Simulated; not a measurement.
# The cost of calculations on GaPH6

GaPH6 has 8 atoms, and is taken here as neutral and with spin multiplicity 1. A geometry optimisation at the PBE0-D4/def2-SVP level (80 basis functions) took 9.9 s, on 1 thread of an AMD EPYC 9R45 (Zen 5).

Neighbour distances at the start: Ga–H 1.57 Å, P–H 1.43 Å. No bond of normal length joins GaH3 and PH3, which come within 1.87 Å. Geometry optimisation, run with an electronic-structure code. Settings: def2-SVP (80 functions). PBE0-D4 took 9.9 s on 1 thread of an AMD EPYC 9R45 (Zen 5). Result: energy −2269.01709 hartree, dipole 0.64 D.

Neighbour distances at the start: Ga–H 1.56 to 1.57 Å, P–H 1.43 Å. No bond of normal length joins GaH3 and PH3, which come within 1.87 Å. Geometry optimisation, run with an electronic-structure code. Settings: def2-SVP (80 functions). r²SCAN took 77 s on 2 threads of an Arm Neoverse V1. Result: energy −2269.36734 hartree, dipole 0.75 D.

The PBE0-D4 run was launched with `dft run input.yaml --threads 1 --pin off --max-ram 2048MiB --backend cpu --events-out ev --progress --plain --runs-dir out`.

Each time is the wall time of a single run on a host shared with other jobs, which makes it rough. The program was a development build of December 2026, and later builds may differ in speed. Unless noted, its times include a search for a lower state from other starts. Results belong to these settings; their convergence is not shown here.
